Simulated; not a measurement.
# Timings for Li2BaMg2Si2: PBE and r²SCAN

The system is a crystal of composition Li2BaMg2Si2. A run at the r²SCAN level (7 atoms, 8×8×8 k mesh) took 77 s, on 1 thread of an Arm Neoverse V2. Every run below took under five minutes.

Cell: 7 atoms, space group Imm2, edges of 6.254 Å, angles of 135.8°, 108.5° and 88°, 22.10 Å³ per atom. Single points with forces and stress, computed with an electronic-structure code. Settings: an 8×8×8 k mesh; no spin polarisation. Each run used 1 thread of an Arm Neoverse V2.

| Method | Basis | Gap (eV) | Pressure (GPa) | Largest force (eV/Å) | Wall time | Notes |
| --- | --- | --- | --- | --- | --- | --- |
| PBE | PAW, 420 eV | none | 0.0 | 0.006 | 3.9 min | also bands on a path, DOS, Bader charges, populations and fields on a grid |
| r²SCAN | PAW, 500 eV | none | 0.0 | 0.061 | 77 s |  |

No ratio is drawn from the two times, since the runs differ in settings.

The r²SCAN run was launched with `dft run input.yaml --threads 1 --pin off --max-ram 2560MiB --backend cpu --events-out ev --progress --plain --runs-dir out`.

Times are wall-clock times, each measured once on a shared host, where other jobs can slow it. The times of the program are those of a development build of December 2026. Results belong to these settings; their convergence is not shown here.
